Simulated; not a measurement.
# Timings for Cu4H5: PBE, CCSD(T) and more

Cu4H5 has 9 atoms, and is taken here as neutral and with spin multiplicity 2. A run at the CCSD(T)/def2-SVP level (149 basis functions) took 2.5 min, on 4 threads of an Arm Neoverse V1, building on an earlier run. Every run below took under five minutes.

Neighbour distances: Cu–Cu 2.28 to 2.58 Å, Cu–H 1.60 to 1.72 Å. Single points, computed with an electronic-structure code. Settings: unrestricted; no search from other starts; started from an earlier run. Each run used 4 threads of an Arm Neoverse V1.

| Method | Basis | Energy (hartree) | Correlation energy (hartree) | Dipole (D) | Wall time | Notes |
| --- | --- | --- | --- | --- | --- | --- |
| LDA | def2-TZVP (210 functions) | −6554.09261 | – | – | 4.1 s |  |
| PBE-D4 | def2-TZVP (210 functions) | −6564.18193 | – | 1.68 | 10 s | also forces |
| r²SCAN-D4 | def2-TZVP (210 functions) | −6565.10568 | – | – | 22 s |  |
| LC-ωPBE | def2-TZVP (210 functions) | −6564.30270 | – | – | 12 s |  |
| PBE0-D4 | def2-TZVP (210 functions) | −6564.14693 | – | – | 15 s |  |
| B2PLYP | def2-TZVP (210 functions) | −6563.90545 | – | – | 21 s | 36 frozen orbitals |
| MP2 | def2-TZVP (210 functions) | −6560.45032 | −1.88374 | – | 14 s | 36 frozen orbitals |
| CCSD(T) | def2-SVP (149 functions) | −6558.97510 | −1.32364 | – | 2.5 min | 36 frozen orbitals |

No ratio to PBE-D4/def2-TZVP is drawn for the higher levels, since the runs differ in settings.

The CCSD(T)/def2-SVP run was launched with `dft run in.yaml --threads 4 --pin off --events-out ev --progress --plain --max-ram 4787MiB`.

Each time is the wall time of a single run on a host shared with other jobs, which makes it rough. The times of the program are those of a development build of December 2026. The results hold for the settings shown, and need not be converged.
